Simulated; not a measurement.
What PBE and r²SCAN cost for Ru3In

The system is a crystal of composition Ru3In. A relaxation of cell and atoms at the r²SCAN level (4 atoms, 4×4×4 k mesh) took 19 s, on 1 thread of an Arm Neoverse V2.

Starting cell: 4 atoms, space group Fm-3m, edges of 4.672 Å, angles of 60°, 18.03 Å³ per atom. Relaxations of cell and atoms, run with an electronic-structure code. Settings: a 4×4×4 k mesh; no spin polarisation.

Method  Basis        Relaxed volume (Å³/atom)  Gap (eV)  Wall time  Hardware
PBE     PAW, 420 eV  15.52                     none      4.7 s      1 thread, Arm Neoverse V1
r²SCAN  PAW, 500 eV  15.17                     none      19 s       1 thread, Arm Neoverse V2

No ratio is drawn from the two times, since the runs differ in hardware and settings.

The r²SCAN run was launched with:
    dft run input.yaml --threads 1 --pin off --max-ram 2560MiB --backend cpu --events-out ev --progress --plain --runs-dir out

Times are wall-clock times, each measured once on a shared host, where other jobs can slow it. The times of the program are those of a development build of December 2026. Results belong to these settings; their convergence is not shown here.
